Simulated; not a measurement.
# Timings for C5H6N2OSi: r²SCAN and PBE0

C5H6N2OSi (SMILES c1cc2c(cn1)N[SiH2]O2) has 15 atoms, and is taken here as neutral and with spin multiplicity 3, which need not be its ground state. A run at the PBE0/def2-SVPD level (235 basis functions) needed 34 s, on 4 threads of an Arm Neoverse V1. Every run below took under a minute.

Neighbour distances include: Si–O 1.72 Å, Si–N 1.76 Å, C–O 1.37 Å, C–N 1.34 to 1.40 Å. Single point, run with an electronic-structure code. Settings: def2-SVPD (235 functions); unrestricted. PBE0 took 34 s on 4 threads of an Arm Neoverse V1. Result: energy −667.38073 hartree.

Another geometry was used too. Neighbour distances include: Si–O 1.65 Å, Si–N 1.74 Å, C–O 1.36 Å, C–N 1.32 to 1.38 Å. Single point, run with an electronic-structure code. Settings: def2-SVP (160 functions); unrestricted; no search from other starts. r²SCAN-D4 took 6.3 s on 4 threads of an Arm Neoverse V1. Result: energy −667.66755 hartree.

The PBE0/def2-SVPD run was launched with `dft run input.yaml --threads 4 --pin off --max-ram 7830MiB --events-out events.jsonl --progress --plain --runs-dir runs`.

Each time is the wall time of a single run on a shared host, where other jobs can slow it. The times of the program are those of a development build of December 2026. Unless noted, its times include a search for a lower state from other starts. Results belong to these settings; their convergence is not shown here.
